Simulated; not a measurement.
# PoO at 3 levels of theory: results, times and hardware

The system is a crystal of composition PoO. A run at the r²SCAN level (2 atoms, 10×10×10 k mesh) needed 7.9 s, on 2 threads of an Arm Neoverse V2. Every run below took under ten seconds.

Cell: 2 atoms, space group F-43m, edges of 3.983 Å, angles of 60°, 22.33 Å³ per atom. Single points with forces, stress and populations, run with an electronic-structure code. Settings: plane waves to 600 eV with PAW; a 10×10×10 k mesh; no spin polarisation. Each run used 2 threads of an Arm Neoverse V2.

| Method | Gap (eV) | Pressure (GPa) | Wall time | Notes |
| --- | --- | --- | --- | --- |
| LDA | none | −5.1 | 3.5 s |  |
| PBEsol | none | −3.3 | 3.6 s |  |
| r²SCAN | none | −2.0 | 7.9 s | also fields on a grid |

No ratio to LDA is drawn for r²SCAN, since the runs differ in settings.

The r²SCAN run was launched with `dft run input.yaml --threads 2 --pin off --max-ram 3072MiB --backend cpu --events-out ev --progress --plain --runs-dir out`.

Times are wall-clock times, each measured once on a host shared with other jobs, which makes it rough. The times of the program are those of a development build of December 2026. The results hold for the settings shown, and need not be converged.
